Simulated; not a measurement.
# What HF and r²SCAN cost for CH6AlOSi

CH6AlOSi (SMILES [CH3][AlH][O][SiH2+]) has 10 atoms, and is taken here with a charge of +1 and with spin multiplicity 1. A run at the r²SCAN-D4/def2-SVP level (94 basis functions) needed 1.7 s, on 2 threads of an Arm Neoverse V1. Every run below took under ten seconds.

Neighbour distances include: Si–O 1.56 Å, Al–O 1.81 Å, Al–C 1.96 Å, Si–H 1.45 Å. Single points, computed with an electronic-structure code. Each run used 2 threads of an Arm Neoverse V1.

| Method | Basis | Energy (hartree) | Wall time | Notes |
| --- | --- | --- | --- | --- |
| r²SCAN-D4 | def2-SVP (94 functions) | −648.27456 | 1.7 s | no search from other starts |
| HF | STO-3G (34 functions) | −639.26110 | 0.14 s |  |

No ratio is drawn from the two times, since the runs differ in settings.

The r²SCAN-D4/def2-SVP run was launched with `dft run input.yaml --threads 2 --pin off --max-ram 4350MiB --events-out events.jsonl --progress --plain --runs-dir runs`.

Times are wall-clock times, each measured once on a shared host, where other jobs can slow it. The times of the program are those of a development build of December 2026. Unless noted, its times include a search for a lower state from other starts. The results hold for the settings shown, and need not be converged.
